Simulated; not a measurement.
# What HF and r²SCAN cost for C3H3Zn

C3H3Zn has 7 atoms, and is taken here as neutral and with spin multiplicity 2. A run at the r²SCAN-D4/def2-SVP level (88 basis functions) needed 7.5 s, on 2 threads of an Intel Xeon at 2.5 GHz (Skylake/Cascade Lake). Every run below took under a minute.

Neighbour distances: Zn–C 1.93 Å, C–C 1.20 Å, C–H 1.05 to 1.11 Å. No bond of normal length joins CHZn and C2H2, which come within 2.84 Å. Single points, run with an electronic-structure code. Settings: unrestricted. Hardware for each run: 2 threads of an Intel Xeon at 2.5 GHz (Skylake/Cascade Lake).

| Method | Basis | Energy (hartree) | Wall time | Notes |
| --- | --- | --- | --- | --- |
| r²SCAN-D4 | def2-SVP (88 functions) | −1894.81836 | 7.5 s | no search from other starts |
| HF | STO-3G (36 functions) | −1871.19485 | 40 s |  |

No cost ratio is given, since the runs differ in settings. ⟨S²⟩ of the unrestricted determinant reaches 2.73, against 0.75 for a pure spin state.

The r²SCAN-D4/def2-SVP run was launched with `dft run input.yaml --threads 2 --pin off --max-ram 4350MiB --events-out events.jsonl --progress --plain --runs-dir runs`.

Times are wall-clock times, each measured once on a shared host, where other jobs can slow it. The program was a development build of December 2026, and later builds may differ in speed. Unless noted, its times include a search for a lower state from other starts. Results belong to these settings; their convergence is not shown here.
